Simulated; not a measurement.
How long does PBE0 take for CH3GeI?

CH3GeI (SMILES [CH3][Ge][I]) has 6 atoms, and is taken here as neutral and with spin multiplicity 3, which need not be its ground state. A run at the PBE0/def2-TZVPD level (177 basis functions) took 18 s, on 1 thread of an Arm Neoverse V1. Every run below took under a minute.

Neighbour distances: Ge–I 2.59 Å, Ge–C 2.10 Å, C–H 1.08 Å. Single points, run with an electronic-structure code. Settings: unrestricted. Each run used 1 thread of an Arm Neoverse V1.

Method     Basis                    Energy (hartree)  Wall time  Notes
r²SCAN-D4  def2-SVP (87 functions)  −2414.37791       5.4 s      no search from other starts; core potential
HF         STO-3G (53 functions)    −8941.57031       1.2 s

No cost ratio is given, since the runs differ in settings.

Another geometry was used too. Neighbour distances: Ge–I 2.58 Å, Ge–C 1.99 Å, C–H 1.10 Å. Single point, run with an electronic-structure code. Settings: def2-TZVPD (177 functions); unrestricted; core potential. PBE0 took 18 s on 1 thread of an Arm Neoverse V1. Result: energy −2414.30426 hartree.

The PBE0/def2-TZVPD run was launched with:
    dft run input.yaml --threads 1 --pin off --max-ram 2610MiB --events-out events.jsonl --progress --plain --runs-dir runs

Each time is the wall time of a single run on a shared host, where other jobs can slow it. The program was a development build of December 2026, and later builds may differ in speed. Unless noted, its times include a search for a lower state from other starts. Results belong to these settings; their convergence is not shown here.
